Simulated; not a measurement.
# The cost of calculations on Mg2Si5

Mg2Si5 has 7 atoms, and is taken here with a charge of −1 and with spin multiplicity 2. A run at the CCSD(T)/def2-SVPD level (162 basis functions) needed 4.6 min, on 4 threads of an Intel Xeon at 2.5 GHz, building on an earlier run.

Neighbour distances: Si–Si 2.33 to 2.55 Å, Mg–Si 2.66 to 2.92 Å, Mg–Mg 2.95 Å. Single points, run with an electronic-structure code. Settings: unrestricted; no search from other starts; started from an earlier run. Each one ran with 4 threads of an Intel Xeon at 2.5 GHz.

| Method | Basis | Energy (hartree) | Correlation energy (hartree) | Wall time | Notes |
| --- | --- | --- | --- | --- | --- |
| PBE-D4 | def2-TZVPD (285 functions) | −1846.77731 | – | 31 s | also forces |
| B97M-V | def2-TZVPD (285 functions) | −1847.26313 | – | 81 s |  |
| r²SCAN-D4 | def2-TZVPD (285 functions) | −1847.53654 | – | 71 s |  |
| LC-ωPBE | def2-TZVPD (285 functions) | −1846.99930 | – | 1.8 min |  |
| PBE0-D4 | def2-TZVPD (285 functions) | −1846.91876 | – | 74 s |  |
| MP2 | def2-TZVPD (285 functions) | −1844.81828 | −0.96455 | 49 s | 27 frozen orbitals |
| CCSD(T) | def2-SVPD (162 functions) | −1843.89285 | −0.67024 | 4.6 min | 27 frozen orbitals |

No ratio to PBE-D4/def2-TZVPD is drawn for the higher levels, since the runs differ in settings. ⟨S²⟩ of the unrestricted determinant reaches 2.04, against 0.75 for a pure spin state. The T1 diagnostic reaches 0.065, so coupled cluster is less dependable here than usual.

The CCSD(T)/def2-SVPD run was launched with `dft run in.yaml --threads 4 --pin off --events-out ev --progress --plain --max-ram 4787MiB`.

Times are wall-clock times, each measured once on a host shared with other jobs, which makes it rough. The times of the program are those of a development build of December 2026. The results hold for the settings shown, and need not be converged.
